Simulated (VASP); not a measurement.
# BeB2C2: results and run times by method

The system is a crystal of composition BeB2C2. A run at the r²SCAN level (20 atoms, 5×5×6 k mesh) took 12 min in VASP, with 1 MPI rank on an Intel Xeon 6975P-C (Granite Rapids).

Cell: 20 atoms, space group Pmmn, edges of 5.434, 6.133 and 4.701 Å, angles of 90°, 7.83 Å³ per atom. Single points with forces, stress and field gradients, run with VASP 6.6.1. Settings: plane waves to 520 eV with PAW (B, Be, C); a 5×5×6 k mesh; no spin polarisation. Hardware for each run: 1 MPI rank on an Intel Xeon 6975P-C (Granite Rapids).

| Method | Gap (eV) | Pressure (GPa) | Largest force (eV/Å) | Wall time |
| --- | --- | --- | --- | --- |
| PBE | 0.42 | 0.0 | 0.036 | 3.6 min |
| r²SCAN | 0.66 | −1.7 | 0.127 | 12 min |

With matching settings and hardware, r²SCAN took about 3.3 times as long as PBE. From PBE to r²SCAN the gap goes from 0.42 to 0.66 eV. The time of r²SCAN includes a first step with PBE, which took 3.7 min.

Each step of the r²SCAN run was launched with `mpirun -np 1 vasp_std > vasp.out`.

Times are wall-clock times, each measured once on a host shared with other jobs, which makes it rough. Gaps are read on the k mesh, which can miss the band edges. The results hold for the settings shown, and need not be converged.
